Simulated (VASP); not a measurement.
# How long does r²SCAN take for Fr?

The system is a crystal of composition Fr. A run at the r²SCAN level (1 atom, 10×10×10 k mesh) took 4.5 min in VASP, with 1 MPI rank on an Intel Xeon.

Cell: 1 atom, space group Im-3m, edges of 5.760 Å, angles of 109.5°, 147.09 Å³ per atom. Single points with fields on a grid, computed with VASP 6.6.1. Settings: a 10×10×10 k mesh. Hardware for each run: 1 MPI rank on an Intel Xeon.

| Method | Basis | Gap (eV) | Pressure (GPa) | Wall time | Notes |
| --- | --- | --- | --- | --- | --- |
| PBE+SOC | PAW (Fr_sv), 500 eV | – | −0.3 | 4.8 min | noncollinear spin; also populations |
| r²SCAN | PAW (Fr_sv), 550 eV | none | −0.2 | 4.5 min | no spin polarisation |

No ratio is drawn from the two times, since the runs differ in settings. The time of r²SCAN includes a first step with PBE, which took 46 s.

Each step of the r²SCAN run was launched with `mpirun -np 1 vasp_std > vasp.out`.

Each time is the wall time of a single run on a shared host, where other jobs can slow it. Results belong to these settings; their convergence is not shown here.
